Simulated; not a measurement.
How long does r²SCAN take for Zn2IF3?

The system is a crystal of composition Zn2IF3. A run at the r²SCAN level (12 atoms, 4×4×4 k mesh) needed 39 s, on 1 thread of an Intel Xeon 6975P-C (Granite Rapids). Every run below took under a minute.

Cell: 12 atoms, space group P2_1/m, edges of 5.682, 6.687 and 6.710 Å, angles of 90°, 94.7° and 90°, 21.17 Å³ per atom. Single points with forces and stress, computed with an electronic-structure code. Settings: no spin polarisation. Each run used 1 thread of an Intel Xeon 6975P-C (Granite Rapids).

Method  Basis        k mesh  Gap (eV)  Pressure (GPa)  Largest force (eV/Å)  Wall time
PBE     PAW, 420 eV  4×2×2   3.25      0.0             0.004                 8.1 s
r²SCAN  PAW, 500 eV  4×4×4   3.84      −2.8            0.331                 39 s

No cost ratio is given, since the runs differ in settings.

The r²SCAN run was launched with:
    dft run input.yaml --threads 1 --pin off --max-ram 2560MiB --backend cpu --events-out ev --progress --plain --runs-dir out

Each time is the wall time of a single run on a host shared with other jobs, which makes it rough. The times of the program are those of a development build of December 2026. Gaps are read on the k mesh, which can miss the band edges. The results hold for the settings shown, and need not be converged.
